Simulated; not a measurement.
# What PBE and CCSD(T) cost for AlBSiH5

AlBSiH5 (SMILES B[SiH-][AlH2]) has 8 atoms, and is taken here with a charge of −1 and with spin multiplicity 1. A run at the CCSD(T)/def2-TZVPPD level (218 basis functions) needed 37 s, on 2 threads of an Arm Neoverse V2. Every run below took under a minute.

Neighbour distances include: Al–Si 2.34 Å, B–Si 1.90 Å, Si–H 1.51 Å, Al–H 1.61 to 1.62 Å. Single points, run with an electronic-structure code. Settings: def2-TZVPPD (218 functions). Hardware for each run: 2 threads of an Arm Neoverse V2.

| Method | Energy (hartree) | Correlation energy (hartree) | HOMO–LUMO gap (eV) | Wall time | Notes |
| --- | --- | --- | --- | --- | --- |
| PBE-D4 | −559.46658 | – | – | 2.3 s |  |
| r²SCAN-D4 | −559.72425 | – | – | 4.4 s |  |
| B3LYP-D4 | −559.86533 | – | – | 2.9 s |  |
| PBE0-D4 | −559.52408 | – | 3.18 | 2.8 s |  |
| ωB97M-V | −559.72200 | – | – | 10 s |  |
| CCSD(T) | −558.83625 | −0.40095 | – | 37 s | 11 frozen orbitals |

With matching settings and hardware, r²SCAN-D4 took about 1.9 times as long as PBE-D4, ωB97M-V about 4.3 times and CCSD(T) about 16 times.

The CCSD(T) run was launched with `dft run in.yaml --threads 2 --pin off --events-out ev --progress --plain --max-ram 4352MiB`.

Times are wall-clock times, each measured once on a host shared with other jobs, which makes it rough. The times of the program are those of a development build of December 2026. Unless noted, its times include a search for a lower state from other starts. The results hold for the settings shown, and need not be converged.
